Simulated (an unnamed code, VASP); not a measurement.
# Si4 at 2 levels of theory: results, times and hardware

The system is a slab of composition Si4. A run at the r²SCAN level (4 atoms, 8×6×1 k mesh) finished in 34 s in the unnamed code, on 1 thread of an Intel Xeon Platinum 8488C (Sapphire Rapids).

Starting cell: 4 atoms, edges of 3.869, 3.869 and 19.948 Å, angles of 90°, 90° and 120°. Relaxation of the atoms, run with VASP 6.6.1. Settings: plane waves to 520 eV with PAW (Si); a 9×9×1 k mesh; no spin polarisation; PBE with 1 MPI rank on an Intel Xeon Platinum 8375C (Ice Lake). Result: no gap.

Another structure of this composition: 4 atoms, edges of 3.850, 5.444 and 17.925 Å, angles of 90°. Single point with forces, stress and fields on a grid, run with the unnamed code. Settings: plane waves to 500 eV with PAW; an 8×6×1 k mesh; no spin polarisation. r²SCAN took 34 s on 1 thread of an Intel Xeon Platinum 8488C (Sapphire Rapids). Result: no gap, largest force 0.007 eV/Å.

The r²SCAN run was launched with `dft run input.yaml --threads 1 --pin off --max-ram 3584MiB --backend cpu --events-out ev --progress --plain --runs-dir out`.

Times are wall-clock times, each measured once on a host shared with other jobs, which makes it rough. The unnamed code was a development build of December 2026, and later builds may differ in speed. Results belong to these settings; their convergence is not shown here.
